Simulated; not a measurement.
# Timings for C3HAlNa: HF and r²SCAN

C3HAlNa (SMILES [CH]1[Al]2[C]3[Na][C]132) has 6 atoms, and is taken here as neutral and with spin multiplicity 2. A run at the r²SCAN-D4/def2-SVP level (80 basis functions) needed 3.3 s, on 1 thread of an Intel Xeon 6975P-C (Granite Rapids). Every run below took under ten seconds.

Neighbour distances: Al–C 2.04 to 2.17 Å, Na–C 2.21 to 2.34 Å, C–C 1.34 to 1.35 Å, C–H 1.09 Å. Single points, computed with an electronic-structure code. Settings: unrestricted. Hardware for each run: 1 thread of an Intel Xeon 6975P-C (Granite Rapids).
- r²SCAN-D4 (def2-SVP, 80 functions; no search from other starts): 3.3 s; energy −519.16428 hartree
- HF (STO-3G, 34 functions): 0.26 s; energy −511.46147 hartree

No cost ratio is given, since the runs differ in settings. ⟨S²⟩ of the unrestricted determinant reaches 1.07, against 0.75 for a pure spin state.

The r²SCAN-D4/def2-SVP run was launched with `dft run input.yaml --threads 1 --pin off --max-ram 2610MiB --events-out events.jsonl --progress --plain --runs-dir runs`.

Each time is the wall time of a single run on a host shared with other jobs, which makes it rough. The program was a development build of December 2026, and later builds may differ in speed. Unless noted, its times include a search for a lower state from other starts. Results belong to these settings; their convergence is not shown here.
